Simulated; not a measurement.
The cost of calculations on CH6BN

CH6BN has 9 atoms, and is taken here with a charge of +1 and with spin multiplicity 2. A run at the CCSD(T)/def2-TZVPP level (177 basis functions) took 41 s, on 4 threads of an Arm Neoverse V2. Every run below took under a minute.

Neighbour distances include: C–N 1.44 Å, B–N 1.38 Å, N–H 1.01 Å, C–H 1.09 Å. Single points, run with an electronic-structure code. Settings: unrestricted. Each one ran with 4 threads of an Arm Neoverse V2.

Method     Basis                       Energy (hartree)  Correlation energy (hartree)  Wall time  Notes
PBE-D4     def2-TZVPP (177 functions)  −120.84108        –                             3.4 s
r²SCAN-D4  def2-TZVPP (177 functions)  −120.93772        –                             3.9 s
B3LYP-D4   def2-TZVPP (177 functions)  −121.03143        –                             1.9 s
PBE0-D4    def2-TZVPP (177 functions)  −120.86162        –                             2.0 s
ωB97M-V    def2-TZVPP (177 functions)  −120.94089        –                             7.5 s
B2PLYP     def2-TZVPP (177 functions)  −120.89925        –                             3.7 s      3 frozen orbitals
MP2        def2-QZVPP (351 functions)  −120.71544        −0.46709                      32 s       3 frozen orbitals
CCSD(T)    def2-TZVPP (177 functions)  −120.74035        −0.49818                      41 s       3 frozen orbitals

No ratio to PBE-D4/def2-TZVPP is drawn for the higher levels, because of different settings or searches for a lower state.

The CCSD(T)/def2-TZVPP run was launched with:
    dft run in.yaml --threads 4 --pin off --events-out ev --progress --plain --max-ram 10444MiB

Each time is the wall time of a single run on a host shared with other jobs, which makes it rough. The times of the program are those of a development build of December 2026. Unless noted, its times include a search for a lower state from other starts. Results belong to these settings; their convergence is not shown here.
